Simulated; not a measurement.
# Timings for BGeSiH5: PBE, CCSD(T) and more

BGeSiH5 has 8 atoms, and is taken here as neutral and with spin multiplicity 1. A run at the CCSD(T)/def2-TZVPP level (191 basis functions) needed 70 s, on 2 threads of an Arm Neoverse V1.

Neighbour distances include: Ge–Si 2.74 Å, B–Ge 1.91 Å, B–Si 2.08 Å, Ge–H 1.84 Å. Single points, run with an electronic-structure code. Settings: def2-TZVPP (191 functions). Each one ran with 2 threads of an Arm Neoverse V1.

| Method | Energy (hartree) | Correlation energy (hartree) | HOMO–LUMO gap (eV) | Wall time | Notes |
| --- | --- | --- | --- | --- | --- |
| PBE-D4 | −2393.80588 | – | – | 2.7 s |  |
| r²SCAN-D4 | −2394.25596 | – | – | 6.0 s |  |
| B3LYP-D4 | −2394.39881 | – | – | 3.3 s |  |
| PBE0-D4 | −2393.89279 | – | 4.35 | 3.9 s |  |
| ωB97M-V | −2394.14522 | – | – | 13 s |  |
| CCSD(T) | −2392.38650 | −0.55000 | – | 70 s | 15 frozen orbitals |

On like hardware and at like settings, r²SCAN-D4 took about 2.3 times as long as PBE-D4, ωB97M-V about 4.7 times and CCSD(T) about 26 times.

The CCSD(T) run was launched with `dft run in.yaml --threads 2 --pin off --events-out ev --progress --plain --max-ram 4352MiB`.

Times are wall-clock times, each measured once on a host shared with other jobs, which makes it rough. The times of the program are those of a development build of December 2026. Unless noted, its times include a search for a lower state from other starts. The results hold for the settings shown, and need not be converged.
